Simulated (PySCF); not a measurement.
# The cost of calculations on C2CeN2S2

C2CeN2S2 has 7 atoms, and is taken here with a charge of +1 and with spin multiplicity 1. A run at the TPSSh level (125 basis functions) finished in 11 s in PySCF, on 2 threads of an Arm Neoverse V1, building on an earlier run. Every run below took under a minute.

Neighbour distances: Ce–N 2.18 Å, Ce–C 3.40 Å, C–S 1.56 Å, C–N 1.22 Å. Single points with forces, run with PySCF 2.14.0. Settings: Ce lcecp-1-SVP with ECP47, N def2-SVP, C def2-SVP, S def2-SVP (125 functions); density fitting; one f electron in the core, outside the multiplicity; started from an earlier run. Each run used 2 threads of an Arm Neoverse V1.

| Method | Energy (hartree) | HOMO–LUMO gap (eV) | Wall time |
| --- | --- | --- | --- |
| TPSSh | −1013.86334 | 3.28 | 11 s |
| ωB97X | −1013.73553 | 7.99 | 11 s |

No cost ratio is given, because of a start from an earlier run.

The TPSSh run was launched with `OMP_NUM_THREADS=2 python run.py`.

Times are wall-clock times, each measured once on a host shared with other jobs, which makes it rough. Results belong to these settings; their convergence is not shown here.
